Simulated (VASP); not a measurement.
# Timings for La2In: PBE, r²SCAN and more

The system is a crystal of composition La2In. A relaxation of cell and atoms at the r²SCAN level (6 atoms, 6×6×4 k mesh) needed 89 min in VASP, with 1 MPI rank on an AMD EPYC (Zen 5).

Starting cell: 6 atoms, space group P6_3/mmc, edges of 5.673, 5.673 and 7.181 Å, angles of 90°, 90° and 120°, 33.35 Å³ per atom. Relaxations of cell and atoms, computed with VASP 6.6.1. Settings: a 6×6×4 k mesh; no spin polarisation.
- PBE (plane waves to 600 eV with PAW (In_d, La)): 23 min with 1 MPI rank on an Intel Xeon Platinum 8375C (Ice Lake); relaxed volume 32.82 Å³/atom, no gap
- PBEsol (plane waves to 500 eV with PAW (In_d, La)): 19 min with 1 MPI rank on an AMD EPYC (Zen 5); relaxed volume 30.85 Å³/atom, no gap
- r²SCAN (plane waves to 550 eV with PAW (In_d, La)): 89 min with 1 MPI rank on an AMD EPYC (Zen 5); relaxed volume 32.75 Å³/atom, no gap

No ratio to PBE is drawn for r²SCAN, since the runs differ in hardware and settings. The time of r²SCAN includes a first relaxation with PBE, which took 14 min.

Each step of the r²SCAN run was launched with `mpirun -np 1 vasp_std > vasp.out`.

Times are wall-clock times, each measured once on a shared host, where other jobs can slow it. The results hold for the settings shown, and need not be converged.
